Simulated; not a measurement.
# MgPb32S32 at 2 levels of theory: results, times and hardware

The system is a supercell of composition MgPb32S32 with a charge of +2 per cell. A run at the r²SCAN level (65 atoms, 1×1×1 shifted k mesh) took 8.4 s, on one NVIDIA H100 GPU and 4 threads of an AMD EPYC 7R13 (Zen 3). Every run below took under five minutes.

Cell: 65 atoms, edges of 11.800 Å, angles of 90°, 25.28 Å³ per atom. Single point with forces, populations and analysis of states, run with an electronic-structure code. Settings: plane waves to 500 eV with PAW; a 1×1×1 shifted k mesh; no spin polarisation; symmetry off. r²SCAN took 8.4 s on one NVIDIA H100 GPU and 4 threads of an AMD EPYC 7R13 (Zen 3). Result: gap 1.73 eV, largest force 0.085 eV/Å.

Starting cell: 65 atoms, edges of 11.800 Å, angles of 90°, 25.28 Å³ per atom. Its atoms' positions may differ from those above. Relaxation of the atoms, run with an electronic-structure code. Further output: populations and fields on a grid. Settings: plane waves to 420 eV with PAW; a 1×1×1 shifted k mesh; no spin polarisation; symmetry off. PBEsol took 67 s on one NVIDIA H100 GPU and 5 threads of an AMD EPYC 7R13 (Zen 3). Result: gap 1.49 eV.

The r²SCAN run was launched with `dft run in.yaml --threads 4 --pin off --max-ram 38950MiB --runs-dir r --events-out ev --progress --plain --backend cuda --devices 0, --max-vram 37GiB`.

Each time is the wall time of a single run on a shared host, where other jobs can slow it. Other jobs may have used the GPU too. The program was a development build of December 2026, and later builds may differ in speed. Gaps lie between the cell's highest filled and lowest empty level on the k mesh. The results hold for the settings shown, and need not be converged.
